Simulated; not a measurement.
# The cost of calculations on In32O49

The system is a supercell of composition In32O49 with a charge of −1 per cell. A run at the HSE06 level (81 atoms, 1×1×1 shifted k mesh) needed 84 s, on one NVIDIA GB300 GPU and 8 threads of an Arm Neoverse V2. Every run below took under five minutes.

Cell: 81 atoms, edges of 10.161 Å, angles of 90°, 12.95 Å³ per atom. Single point with forces, populations and analysis of states, computed with an electronic-structure code. Settings: plane waves to 420 eV with PAW; a 1×1×1 shifted k mesh; spin-polarised; symmetry off. HSE06 took 84 s on one NVIDIA GB300 GPU and 8 threads of an Arm Neoverse V2. Result: gap 2.16 eV, largest force 0.404 eV/Å, net moment 1.00 μB.

Cell: 81 atoms, edges of 10.161 Å, angles of 90°, 12.95 Å³ per atom. Its atoms' positions may differ from those above. Single point with forces, populations and analysis of states, computed with an electronic-structure code. Settings: plane waves to 500 eV with PAW; a 1×1×1 shifted k mesh; spin-polarised; symmetry off. r²SCAN took 12 s on one NVIDIA GB300 GPU and 8 threads of an Arm Neoverse V2. Result: no gap, largest force 0.117 eV/Å.

The HSE06 run was launched with `dft run in.yaml --threads 8 --pin off --max-ram 118750MiB --runs-dir r --events-out ev --progress --plain --backend cuda --devices 0,`.

Times are wall-clock times, each measured once on a host shared with other jobs, which makes it rough. Other jobs may have used the GPU too. The times of the program are those of a development build of December 2026. With spin, its times can include a search for a lower state. Gaps lie between the cell's highest filled and lowest empty level on the k mesh. The 1×1×1 mesh is coarse, and a denser one would cost more. Some runs may not have reached the lowest state. Results belong to these settings; their convergence is not shown here.
